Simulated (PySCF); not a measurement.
C2H8GaNSi at 5 levels of theory: results, times and hardware

C2H8GaNSi (SMILES C[SiH2]C#[N+][GaH3-]) has 13 atoms, and is taken here as neutral and with spin multiplicity 1. An NMR calculation at the B3LYP/pcSseg-1 level (156 basis functions) took 16 s in PySCF, on 1 thread of an Arm Neoverse V1. Every run below took under a minute.

Neighbour distances include: Ga–N 2.14 Å, Si–C 1.86 to 1.88 Å, C–N 1.15 Å, Ga–H 1.58 Å. NMR calculations, run with PySCF 2.14.0 (with in-house routines). Settings: pcSseg-1 (156 functions); density fitting. Hardware for each run: 1 thread of an Arm Neoverse V1.

Method  Mean C shielding (ppm)  Mean H shielding (ppm)  HOMO–LUMO gap (eV)  Wall time
BP86    120.1                   28.24                   3.83                22 s
PBE     120.4                   28.19                   3.80                21 s
B3LYP   118.1                   28.49                   5.51                16 s
PBE0    122.6                   28.35                   5.92                22 s
WP04    111.4                   29.06                   4.95                25 s

On like hardware and at like settings, PBE0 took about as long as PBE. No ratio to PBE is drawn for B3LYP, because of possibly different loads on the hosts.

Times are wall-clock times, each measured once on a shared host, where other jobs can slow it. Results belong to these settings; their convergence is not shown here.
